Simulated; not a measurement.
# How long does r²SCAN take for CH2BIn?

CH2BIn has 5 atoms, and is taken here as neutral and with spin multiplicity 1. A run at the r²SCAN-D4/def2-SVP level (64 basis functions) took 0.74 s, on 1 thread of an Intel Xeon 6975P-C (Granite Rapids).

Neighbour distances: In–C 2.20 Å, B–C 1.31 Å. No bond of normal length joins CBIn, H and H, which come within 0.82 Å. Single points, run with an electronic-structure code. Each run used 1 thread of an Intel Xeon 6975P-C (Granite Rapids).

| Method | Basis | Energy (hartree) | HOMO–LUMO gap (eV) | Wall time | Notes |
| --- | --- | --- | --- | --- | --- |
| r²SCAN-D4 | def2-SVP (64 functions) | −253.99955 | 0.34 | 0.74 s | no search from other starts; core potential |
| HF | STO-3G (39 functions) | −5745.41251 | – | 0.48 s |  |

No ratio is drawn from the two times, since the runs differ in settings.

The r²SCAN-D4/def2-SVP run was launched with `dft run input.yaml --threads 1 --pin off --max-ram 2610MiB --events-out events.jsonl --progress --plain --runs-dir runs`.

Times are wall-clock times, each measured once on a shared host, where other jobs can slow it. The program was a development build of December 2026, and later builds may differ in speed. Unless noted, its times include a search for a lower state from other starts. Results belong to these settings; their convergence is not shown here.
